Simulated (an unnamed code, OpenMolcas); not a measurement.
# C8H18 at 9 levels of theory: results, times and hardware

C8H18 (SMILES CC(C)CC(C)(C)C) has 26 atoms, and is taken here as neutral and with spin multiplicity 1. A run at the MP2/cc-pVTZ level (484 basis functions) finished in 15 s in the unnamed code, on 4 threads of an Intel Xeon 6975P-C (Granite Rapids).

Neighbour distances: C–C 1.53 to 1.55 Å, C–H 1.09 to 1.10 Å. Single points, run with the unnamed code. Hardware for each run: 4 threads of an Intel Xeon 6975P-C (Granite Rapids).

| Method | Basis | Energy (hartree) | Dipole (D) | Wall time | Notes |
| --- | --- | --- | --- | --- | --- |
| PBE-D4 | def2-TZVPP | −315.37504 | 0.13 | 6.5 s | also forces |
| r²SCAN-D4 | def2-TZVPP | −315.62077 | 0.13 | 9.5 s | also forces |
| B3LYP-D4 | def2-TZVPP | −315.86840 | 0.12 | 11 s | also forces |
| PBE0-D4 | def2-TZVPP | −315.44009 | 0.12 | 12 s | also forces |
| ωB97M-V | def2-TZVPP | −315.62708 | 0.12 | 23 s | also forces |
| B2PLYP | def2-TZVPP | −315.50364 | – | 17 s |  |
| MP2 | cc-pVTZ (484 functions) | −314.96657 | – | 15 s |  |

On like hardware and at like settings, r²SCAN-D4/def2-TZVPP took about 1.5 times as long as PBE-D4/def2-TZVPP, and ωB97M-V/def2-TZVPP about 3.6 times. No ratio to PBE-D4/def2-TZVPP is drawn for B2PLYP/def2-TZVPP or MP2/cc-pVTZ, since the runs differ in settings.

Another geometry was used too. Neighbour distances: C–C 1.52 to 1.54 Å, C–H 1.09 to 1.10 Å. Single points with forces, computed with OpenMolcas 26.06.

| Method | Basis | Energy (hartree) | HOMO–LUMO gap (eV) | Dipole (D) | Hardware | Notes |
| --- | --- | --- | --- | --- | --- | --- |
| RGE2 | 6-31G** (202 functions) | −314.18345 | 8.26 | 0.09 | 1 thread, Arm Neoverse V1 | RICD fitting |
| TM | ANO-L-VDZ (108 functions) | −315.50282 | 7.29 | 0.13 | 1 thread, Arm Neoverse V2 |  |

The MP2/cc-pVTZ run was launched with `dft run input.yaml --threads 4 --pin off --max-ram 11264MiB --backend cpu --events-out ev --progress --plain --runs-dir out`.

Each time is the wall time of a single run on a shared host, where other jobs can slow it. The times of the unnamed code are those of a development build of December 2026. Unless noted, its times include a search for a lower state from other starts. Results belong to these settings; their convergence is not shown here.
